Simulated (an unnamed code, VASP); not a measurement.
# What r²SCAN cost for MnRu2Ge

The system is a crystal of composition MnRu2Ge. A relaxation of cell and atoms at the r²SCAN level (4 atoms, 14×14×14 k mesh) finished in 5.8 min in the unnamed code, on 1 thread of an Arm Neoverse V1.

Starting cell: 4 atoms, space group Fm-3m, edges of 4.242 Å, angles of 60°, 13.49 Å³ per atom. Relaxation of cell and atoms, run with the unnamed code. Further output: populations. Settings: plane waves to 500 eV with PAW; a 14×14×14 k mesh; spin-polarised. r²SCAN took 5.8 min on 1 thread of an Arm Neoverse V1. Result: relaxed volume 13.28 Å³/atom, no gap, net moment 3.09 μB.

The cell is the same as at the start above. Single point with populations, computed with VASP 6.6.1. Settings: plane waves to 500 eV with PAW (Ge_d, Mn_pv, Ru_pv); a 6×6×6 k mesh; spin-polarised; PBE. Result: no gap, pressure 0.1 GPa, net moment 3.03 μB.

The r²SCAN run was launched with `dft run input.yaml --threads 1 --pin off --max-ram 2560MiB --backend cpu --events-out ev --progress --plain --runs-dir out`.

Each time is the wall time of a single run on a shared host, where other jobs can slow it. The times of the unnamed code are those of a development build of December 2026. With spin, its times can include a search for a lower state. Some runs may not have reached the lowest state. Results belong to these settings; their convergence is not shown here.
